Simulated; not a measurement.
The cost of calculations on CH4BFN2

CH4BFN2 (SMILES NC=NBF) has 9 atoms, and is taken here as neutral and with spin multiplicity 1. A run at the CCSD(T)/def2-TZVPP level (211 basis functions) finished in 2.5 min, on 2 threads of an Arm Neoverse V1. Every run below took under five minutes.

Neighbour distances include: B–F 1.33 Å, C–N 1.28 to 1.34 Å, B–N 1.42 Å, N–H 1.00 to 1.01 Å. Single points, run with an electronic-structure code. Hardware for each run: 2 threads of an Arm Neoverse V1.

Method     Basis                        Energy (hartree)  Correlation energy (hartree)  HOMO–LUMO gap (eV)  Dipole (D)  Wall time  Notes
LDA        def2-TZVPP (211 functions)   −272.73535        –                             4.11                –           1.6 s
revPBE-D4  def2-TZVPP (211 functions)   −274.83607        –                             4.31                –           2.7 s
B97M-V     def2-TZVPP (211 functions)   −274.86266        –                             5.06                –           11 s
r²SCAN-D4  def2-TZVPP (211 functions)   −274.76484        –                             4.81                5.25        6.0 s      also forces
HF         aug-cc-pVTZ (322 functions)  −273.41307        –                             –                   –           2.7 s      no search from other starts
HSE06-D4   def2-TZVPP (211 functions)   −274.59029        –                             5.95                –           4.0 s
PBE0-D4    def2-TZVPP (211 functions)   −274.60395        –                             6.74                –           3.8 s
ωB97X-V    def2-TZVPP (211 functions)   −274.81585        –                             11.45               –           11 s
B2PLYP     def2-TZVPP (211 functions)   −274.71014        –                             –                   –           7.0 s      5 frozen orbitals
MP2        def2-QZVPP (405 functions)   −274.41245        −0.97859                      –                   –           31 s       5 frozen orbitals
RPA@PBE    def2-TZVPP (211 functions)   −274.79484        −1.43053                      –                   –           7.0 s      5 frozen orbitals
CCSD(T)    def2-TZVPP (211 functions)   −274.38720        −0.96598                      –                   –           2.5 min    5 frozen orbitals

At the same numerical settings on the same kind of machine, B2PLYP/def2-TZVPP took about 4.4 times as long as LDA/def2-TZVPP, RPA@PBE/def2-TZVPP about 4.4 times and CCSD(T)/def2-TZVPP about 93 times. No ratio to LDA/def2-TZVPP is drawn for r²SCAN-D4/def2-TZVPP or MP2/def2-QZVPP, since the runs differ in settings.

The CCSD(T)/def2-TZVPP run was launched with:
    dft run in.yaml --threads 2 --pin off --events-out ev --progress --plain --max-ram 4352MiB

Each time is the wall time of a single run on a host shared with other jobs, which makes it rough. The program was a development build of December 2026, and later builds may differ in speed. Unless noted, its times include a search for a lower state from other starts. Results belong to these settings; their convergence is not shown here.
